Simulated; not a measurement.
CH4BFSi: results and run times by method

CH4BFSi (SMILES BC[Si]F) has 8 atoms, and is taken here as neutral and with spin multiplicity 1. A run at the r²SCAN-D4/def2-SVP level (80 basis functions) took 1.0 s, on 2 threads of an Intel Xeon Platinum 8375C (Ice Lake). Every run below took under ten seconds.

Neighbour distances include: Si–F 1.66 Å, Si–C 1.94 Å, B–C 1.54 Å, C–H 1.09 Å. Single points, computed with an electronic-structure code. Each one ran with 2 threads of an Intel Xeon Platinum 8375C (Ice Lake).

Method     Basis                    Energy (hartree)  Wall time  Notes
r²SCAN-D4  def2-SVP (80 functions)  −454.35031        1.0 s      no search from other starts
HF         STO-3G (28 functions)    −447.71926        0.12 s

No cost ratio is given, since the runs differ in settings.

The r²SCAN-D4/def2-SVP run was launched with:
    dft run input.yaml --threads 2 --pin off --max-ram 4350MiB --events-out events.jsonl --progress --plain --runs-dir runs

Times are wall-clock times, each measured once on a host shared with other jobs, which makes it rough. The times of the program are those of a development build of December 2026. Unless noted, its times include a search for a lower state from other starts. Results belong to these settings; their convergence is not shown here.
